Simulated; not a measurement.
CClFInN: results and run times by method

CClFInN has 5 atoms, and is taken here with a charge of +1 and with spin multiplicity 2. A run at the CCSD(T)/def2-SVP level (86 basis functions) took 56 s, on 1 thread of an Arm Neoverse V1.

Neighbour distances: In–Cl 2.50 Å, In–F 1.89 Å, In–C 2.10 Å, C–N 1.18 Å. Single points, run with an electronic-structure code. Settings: def2-SVP (86 functions); unrestricted; core potential. Each one ran with 1 thread of an Arm Neoverse V1.

Method   Energy (hartree)  Correlation energy (hartree)  Wall time  Notes
PBE      −841.98245        –                             9.0 s
SVWN5    −839.14590        –                             4.8 s
r²SCAN   −842.30842        –                             21 s
HF       −839.82378        –                             11 s
B3LYP    −842.43587        –                             7.2 s
PBE0-D4  −842.00513        –                             7.8 s
ωB97M-V  −842.23739        –                             47 s
B2PLYP   −841.78593        –                             18 s       12 frozen orbitals
MP2      −840.46095        −0.63717                      9.3 s      12 frozen orbitals
RPA@PBE  −840.78263        −1.04217                      14 s       12 frozen orbitals
CCSD(T)  −840.52368        −0.69989                      56 s       12 frozen orbitals

No ratio to PBE is drawn for the higher levels, because of different settings or searches for a lower state. ⟨S²⟩ of the unrestricted determinant reaches 0.97, against 0.75 for a pure spin state. MP2 gives 91 % of the correlation energy of CCSD(T).

The CCSD(T) run was launched with:
    dft run input.yaml --threads 1 --pin off --max-ram 3480MiB --events-out events.jsonl --progress --plain --runs-dir runs

Times are wall-clock times, each measured once on a host shared with other jobs, which makes it rough. The program was a development build of December 2026, and later builds may differ in speed. Unless noted, its times include a search for a lower state from other starts. The results hold for the settings shown, and need not be converged.
